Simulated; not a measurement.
# TiSi12O24: results and run times by method

The system is a supercell of composition TiSi12O24. A run at the HSE06 level (37 atoms, 1×1×1 shifted k mesh) took 38 s, on 8 threads of an Arm Neoverse V1, building on an earlier run. Every run below took under a minute.

Cell: 37 atoms, edges of 7.454, 7.454 and 10.042 Å, angles of 70.3°, 70.3° and 71.4°, 13.00 Å³ per atom. Single points with forces, run with an electronic-structure code. Settings: a 1×1×1 shifted k mesh; no spin polarisation. Each one ran with 8 threads of an Arm Neoverse V1.
- PBE (plane waves to 550 eV with PAW (an earlier set)): 5.0 s; gap 1.09 eV, largest force 0.019 eV/Å
- r²SCAN (plane waves to 500 eV with PAW (an earlier set)): 6.6 s; gap 1.50 eV, largest force 0.543 eV/Å
- HSE06 (plane waves to 420 eV with PAW (an earlier set); started from an earlier run; also populations and analysis of states): 38 s; gap 2.96 eV, largest force 0.741 eV/Å

No ratio to PBE is drawn for r²SCAN or HSE06, since the runs differ in settings.

The HSE06 run was launched with `dft run input.yaml --threads 8 --pin off --max-ram 19783MiB --backend cpu --events-out ev --progress --plain --runs-dir out`.

Each time is the wall time of a single run on a host shared with other jobs, which makes it rough. The times of the program are those of a development build of December 2026. Gaps lie between the cell's highest filled and lowest empty level on the k mesh. The 1×1×1 mesh is coarse, and a denser one would cost more. The results hold for the settings shown, and need not be converged.
